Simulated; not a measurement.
# Timings for Ta6P5N: PBEsol and r²SCAN

The system is a crystal of composition Ta6P5N. A relaxation of cell and atoms at the r²SCAN level (12 atoms, 6×6×6 k mesh) finished in 15 min, on 2 threads of an Intel Xeon at 2.5 GHz (Skylake/Cascade Lake).

Starting cell: 12 atoms, space group Amm2, edges of 6.029, 6.029 and 6.344 Å, angles of 90°, 90° and 120°, 16.64 Å³ per atom. Relaxation of cell and atoms, computed with an electronic-structure code. Settings: plane waves to 500 eV with PAW; a 6×6×6 k mesh; no spin polarisation. r²SCAN took 15 min on 2 threads of an Intel Xeon at 2.5 GHz (Skylake/Cascade Lake). Result: relaxed volume 16.67 Å³/atom, no gap.

Starting cell: 12 atoms, space group Amm2, edges of 5.990, 5.990 and 6.313 Å, angles of 90°, 90° and 120°, 16.35 Å³ per atom. Relaxation of cell and atoms, run with an electronic-structure code. Settings: plane waves to 420 eV with PAW; a 6×6×6 k mesh; no spin polarisation. PBEsol took 6.1 min on 2 threads of an Intel Xeon Platinum 8259CL (Cascade Lake). Result: relaxed volume 16.36 Å³/atom, no gap.

The r²SCAN run was launched with `dft run input.yaml --threads 2 --pin off --max-ram 5120MiB --backend cpu --events-out ev --progress --plain --runs-dir out`.

Times are wall-clock times, each measured once on a host shared with other jobs, which makes it rough. The program was a development build of December 2026, and later builds may differ in speed. The results hold for the settings shown, and need not be converged.
